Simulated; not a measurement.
# The cost of calculations on Mo3O9

Mo3O9 has 12 atoms, and is taken here as neutral and with spin multiplicity 1. A run at the PBE0-D4/def2-TZVPD level (480 basis functions) took 41 s, on 4 threads of an Arm Neoverse V2. Every run below took under a minute.

Neighbour distances: Mo–Mo 2.83 to 3.57 Å, Mo–O 1.69 to 1.95 Å, O–O 1.48 Å. Single points, computed with an electronic-structure code. Settings: def2-TZVPD (480 functions); no search from other starts; core potential. Each one ran with 4 threads of an Arm Neoverse V2.

| Method | Energy (hartree) | HOMO–LUMO gap (eV) | Wall time | Notes |
| --- | --- | --- | --- | --- |
| PBE-D4 | −881.79716 | 0.89 | 16 s | started from an earlier run |
| r²SCAN-D4 | −882.12333 | 1.21 | 29 s | started from an earlier run |
| PBE0-D4 | −881.49826 | 3.15 | 41 s |  |

No ratio to PBE-D4 is drawn for r²SCAN-D4 or PBE0-D4, because of different settings or a start from an earlier run.

The PBE0-D4 run was launched with `dft run in.yaml --threads 4 --pin off --events-out ev --progress --plain --max-ram 6963MiB`.

Times are wall-clock times, each measured once on a shared host, where other jobs can slow it. The times of the program are those of a development build of December 2026. The results hold for the settings shown, and need not be converged.
